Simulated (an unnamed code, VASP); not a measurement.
What r²SCAN cost for RbScF4

The system is a crystal of composition RbScF4. A relaxation of cell and atoms at the r²SCAN+rVV10 level (12 atoms, 6×6×4 k mesh) needed 2.2 min in the unnamed code, on 4 threads of an Arm Neoverse V1.

Starting cell: 12 atoms, space group Cmcm, edges of 6.805, 6.805 and 7.966 Å, angles of 90°, 90° and 145.1°, 17.60 Å³ per atom. Relaxation of cell and atoms, run with the unnamed code. Settings: plane waves to 500 eV with PAW; a 6×6×4 k mesh; no spin polarisation. r²SCAN+rVV10 took 2.2 min on 4 threads of an Arm Neoverse V1. Result: relaxed volume 17.36 Å³/atom, gap 6.77 eV.

The cell is the same as at the start above. Single point with forces, stress and fields on a grid, run with VASP 6.6.1. Settings: plane waves to 600 eV with PAW (F, Rb_sv, Sc_sv); a 6×6×4 k mesh; no spin polarisation; PBEsol. Result: gap 6.07 eV, pressure 0.2 GPa, largest force 0.101 eV/Å.

The r²SCAN+rVV10 run was launched with:
    dft run input.yaml --threads 4 --pin off --max-ram 4608MiB --backend cpu --events-out ev --progress --plain --runs-dir out

Each time is the wall time of a single run on a shared host, where other jobs can slow it. The times of the unnamed code are those of a development build of December 2026. Gaps are read on the k mesh, which can miss the band edges. The results hold for the settings shown, and need not be converged.
